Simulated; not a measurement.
LiCuSi2H4 at 2 levels of theory: results, times and hardware

LiCuSi2H4 has 8 atoms, and is taken here as neutral and with spin multiplicity 1. A run at the r²SCAN-D4/def2-SVP level (96 basis functions) finished in 3.3 s, on 2 threads of an Arm Neoverse V2. Every run below took under ten seconds.

Neighbour distances include: Cu–Si 2.28 Å, Si–Si 2.22 Å, Li–Si 2.69 Å, Cu–H 1.57 Å. No bond of normal length joins LiCuSi2H2, H and H, which come within 0.81 Å. Single points, computed with an electronic-structure code. Hardware for each run: 2 threads of an Arm Neoverse V2.

Method     Basis                    Energy (hartree)  Wall time  Notes
r²SCAN-D4  def2-SVP (96 functions)  −2228.73188       3.3 s      no search from other starts
HF         STO-3G (45 functions)    −2200.94196       1.6 s

No cost ratio is given, since the runs differ in settings.

The r²SCAN-D4/def2-SVP run was launched with:
    dft run input.yaml --threads 2 --pin off --max-ram 4350MiB --events-out events.jsonl --progress --plain --runs-dir runs

Times are wall-clock times, each measured once on a host shared with other jobs, which makes it rough. The program was a development build of December 2026, and later builds may differ in speed. Unless noted, its times include a search for a lower state from other starts. The results hold for the settings shown, and need not be converged.
